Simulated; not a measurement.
# The cost of calculations on Co2Ge

The system is a crystal of composition Co2Ge. A run at the r²SCAN level (12 atoms, 4×6×4 k mesh) finished in 3.3 min, on 2 threads of an Intel Xeon Platinum 8259CL (Cascade Lake). Every run below took under five minutes.

Cell: 12 atoms, space group Pnma, edges of 4.988, 3.816 and 7.144 Å, angles of 90°, 11.33 Å³ per atom. Single points with forces, stress and populations, run with an electronic-structure code. Settings: a 4×6×4 k mesh; spin-polarised.
- PBE (plane waves to 420 eV with PAW): 50 s on 4 threads of an Intel Xeon Platinum 8488C (Sapphire Rapids); no gap, pressure 4.9 GPa, largest force 0.162 eV/Å, net moment 4.47 μB
- PBEsol (plane waves to 420 eV with PAW): 82 s on 4 threads of an Intel Xeon at 2.5 GHz (Skylake/Cascade Lake); no gap, pressure −4.4 GPa, largest force 0.198 eV/Å, net moment 4.09 μB
- r²SCAN (plane waves to 500 eV with PAW): 3.3 min on 2 threads of an Intel Xeon Platinum 8259CL (Cascade Lake); no gap, pressure 0.4 GPa, largest force 0.026 eV/Å, net moment 6.97 μB

No ratio to PBE is drawn for r²SCAN, since the runs differ in hardware and settings.

The r²SCAN run was launched with `dft run input.yaml --threads 2 --pin off --max-ram 5120MiB --backend cpu --events-out ev --progress --plain --runs-dir out`.

Each time is the wall time of a single run on a host shared with other jobs, which makes it rough. The times of the program are those of a development build of December 2026. Some runs may not have reached the lowest state. Results belong to these settings; their convergence is not shown here.
